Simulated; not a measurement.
# The cost of calculations on In5Sb4Cl3

In5Sb4Cl3 has 12 atoms, and is taken here as neutral and with spin multiplicity 1. A run at the RPA@PBE/def2-TZVP level (561 basis functions) took 18 s, on one NVIDIA H100 GPU and 2 threads of an AMD EPYC 7R13 (Zen 3), building on an earlier run. Every run below took under a minute.

Neighbour distances: In–Sb 2.72 to 2.84 Å, In–In 3.38 to 3.43 Å, In–Cl 2.63 to 2.77 Å. Single points, computed with an electronic-structure code. Settings: def2-TZVP (561 functions); no search from other starts; core potential; started from an earlier run. Each run used one NVIDIA H100 GPU and 2 threads of an AMD EPYC 7R13 (Zen 3).

| Method | Energy (hartree) | Correlation energy (hartree) | HOMO–LUMO gap (eV) | Dipole (D) | Wall time | Notes |
| --- | --- | --- | --- | --- | --- | --- |
| PBE-D4 | −3292.35025 | – | 0.49 | 1.91 | 9.0 s | density fitting; also forces |
| r²SCAN-D4 | −3293.51980 | – | 0.63 | – | 13 s | density fitting |
| B3LYP-D4 | −3293.59051 | – | 1.34 | – | 7.0 s | density fitting |
| PBE0-D4 | −3292.47242 | – | 1.61 | – | 11 s | density fitting |
| ωB97M-V | −3292.37843 | – | 4.72 | – | 9.5 s | density fitting |
| B2PLYP | −3290.56366 | – | – | – | 23 s | 51 frozen orbitals; density fitting; also forces |
| MP2 | −3285.46856 | −3.38999 | – | – | 13 s | 51 frozen orbitals |
| RPA@PBE | −3286.52273 | −4.66703 | – | – | 18 s | 51 frozen orbitals |

No ratio to PBE-D4 is drawn for the higher levels, because of different settings or a start from an earlier run.

The RPA@PBE run was launched with `dft run in.yaml --threads 2 --pin off --events-out ev --progress --plain --max-ram 32768MiB --backend cuda --devices 0, --max-vram 18GiB`.

Each time is the wall time of a single run on a host shared with other jobs, which makes it rough. Other jobs may have used the GPU too. The times of the program are those of a development build of December 2026. Results belong to these settings; their convergence is not shown here.
